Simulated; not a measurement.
# Mg4Te4 at 9 levels of theory: results, times and hardware

Mg4Te4 has 8 atoms, and is taken here as neutral and with spin multiplicity 1. A run at the RPA@PBE/def2-TZVP level (328 basis functions) finished in 41 s, on 4 threads of an Arm Neoverse V1, building on an earlier run. Every run below took under a minute.

Neighbour distances: Mg–Te 2.80 Å, Mg–Mg 3.16 Å. Single points, run with an electronic-structure code. Settings: no search from other starts. Hardware for each run: 4 threads of an Arm Neoverse V1.

| Method | Basis | Energy (hartree) | Correlation energy (hartree) | HOMO–LUMO gap (eV) | Wall time | Notes |
| --- | --- | --- | --- | --- | --- | --- |
| PBE-D4 | def2-TZVP (328 functions) | −1872.37932 | – | 2.41 | 12 s | core potential; started from an earlier run; also forces |
| B97M-V | def2-TZVP (328 functions) | −1872.63780 | – | 2.68 | 47 s | core potential; started from an earlier run |
| r²SCAN-D4 | def2-TZVP (328 functions) | −1873.21576 | – | 2.91 | 23 s | core potential; started from an earlier run |
| HF | STO-3G (144 functions) | −26977.63538 | – | 11.53 | 4.3 s |  |
| BHLYP-D4 | def2-TZVP (328 functions) | −1872.68652 | – | 5.26 | 36 s | core potential; started from an earlier run |
| PBE0-D4 | def2-TZVP (328 functions) | −1872.53751 | – | 3.91 | 28 s | core potential; started from an earlier run |
| B2PLYP | def2-TZVP (328 functions) | −1871.90537 | – | – | 39 s | 20 frozen orbitals; core potential; started from an earlier run |
| MP2 | def2-TZVP (328 functions) | −1869.54857 | −2.63064 | – | 27 s | 20 frozen orbitals; core potential; started from an earlier run |
| RPA@PBE | def2-TZVP (328 functions) | −1870.30569 | −3.47262 | – | 41 s | 20 frozen orbitals; core potential; started from an earlier run |

No ratio to PBE-D4/def2-TZVP is drawn for the higher levels, since the runs differ in settings.

The RPA@PBE/def2-TZVP run was launched with `dft run in.yaml --threads 4 --pin off --events-out ev --progress --plain --max-ram 4787MiB`.

Times are wall-clock times, each measured once on a shared host, where other jobs can slow it. The times of the program are those of a development build of December 2026. Results belong to these settings; their convergence is not shown here.
